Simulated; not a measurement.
# Timings for C8H8O3Ru: PBE, RPA@PBE and more

C8H8O3Ru has 20 atoms, and is taken here as neutral and with spin multiplicity 1. A run at the RPA@PBE/def2-SVP level (225 basis functions) took 14 s, on 4 threads of an Arm Neoverse V2, building on an earlier run.

Neighbour distances include: Ru–O 2.02 Å, Ru–C 1.85 to 2.31 Å, C–O 1.16 Å, C–C 1.42 to 1.50 Å. Single points, run with an electronic-structure code. Settings: no search from other starts. Hardware for each run: 4 threads of an Arm Neoverse V2.

| Method | Basis | Energy (hartree) | Correlation energy (hartree) | HOMO–LUMO gap (eV) | Wall time | Notes |
| --- | --- | --- | --- | --- | --- | --- |
| PBE-D4 | def2-SVP (225 functions) | −629.36814 | – | 2.38 | 4.5 s | core potential; started from an earlier run |
| r²SCAN-D4 | def2-TZVP (429 functions) | −630.33258 | – | 2.83 | 19 s | core potential; started from an earlier run |
| HF | STO-3G (90 functions) | −4923.15729 | – | 12.13 | 1.1 s |  |
| PBE0-D4 | def2-SVP (225 functions) | −629.31728 | – | 4.78 | 7.5 s | core potential; started from an earlier run |
| MP2 | def2-SVP (225 functions) | −628.00135 | −2.12621 | – | 7.0 s | 11 frozen orbitals; core potential; started from an earlier run |
| RPA@PBE | def2-SVP (225 functions) | −628.83434 | −3.10417 | – | 14 s | 11 frozen orbitals; core potential; started from an earlier run |

No ratio to PBE-D4/def2-SVP is drawn for the higher levels, because of different settings or a start from an earlier run.

The RPA@PBE/def2-SVP run was launched with `dft run in.yaml --threads 4 --pin off --events-out ev --progress --plain --max-ram 6963MiB`.

Times are wall-clock times, each measured once on a host shared with other jobs, which makes it rough. The program was a development build of December 2026, and later builds may differ in speed. Results belong to these settings; their convergence is not shown here.
